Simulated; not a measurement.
# Timings for N2O: r²SCAN, CCSD(T) and more

N2O (SMILES N1=NO1) has 3 atoms, and is taken here as neutral and with spin multiplicity 1. A run at the CCSD(T)/def2-TZVPP level (93 basis functions) needed 2.5 s, on 1 thread of an Arm Neoverse V2. Every run below took under ten seconds.

Neighbour distances: N–O 1.54 Å, N–N 1.17 Å. Single points, run with an electronic-structure code. Hardware for each run: 1 thread of an Arm Neoverse V2.

| Method | Basis | Energy (hartree) | Correlation energy (hartree) | HOMO–LUMO gap (eV) | Dipole (D) | Wall time | Notes |
| --- | --- | --- | --- | --- | --- | --- | --- |
| PBE0 | def2-TZVPD (114 functions) | −184.43048 | – | 6.46 | 1.05 | 1.5 s | also forces |
| CCSD(T) | def2-TZVPP (93 functions) | −184.30851 | −0.65652 | – | – | 2.5 s | 3 frozen orbitals |

No cost ratio is given, since the runs differ in settings.

Another geometry was used too. Neighbour distances: N–O 1.43 Å, N–N 1.19 Å. Single point, run with an electronic-structure code. Settings: def2-SVP (42 functions); no search from other starts. r²SCAN-D4 took 0.64 s on 1 thread of an Arm Neoverse V2. Result: energy −184.30438 hartree.

The CCSD(T)/def2-TZVPP run was launched with `dft run input.yaml --threads 1 --pin off --max-ram 2610MiB --events-out events.jsonl --progress --plain --runs-dir runs`.

Times are wall-clock times, each measured once on a host shared with other jobs, which makes it rough. The program was a development build of December 2026, and later builds may differ in speed. Unless noted, its times include a search for a lower state from other starts. Results belong to these settings; their convergence is not shown here.
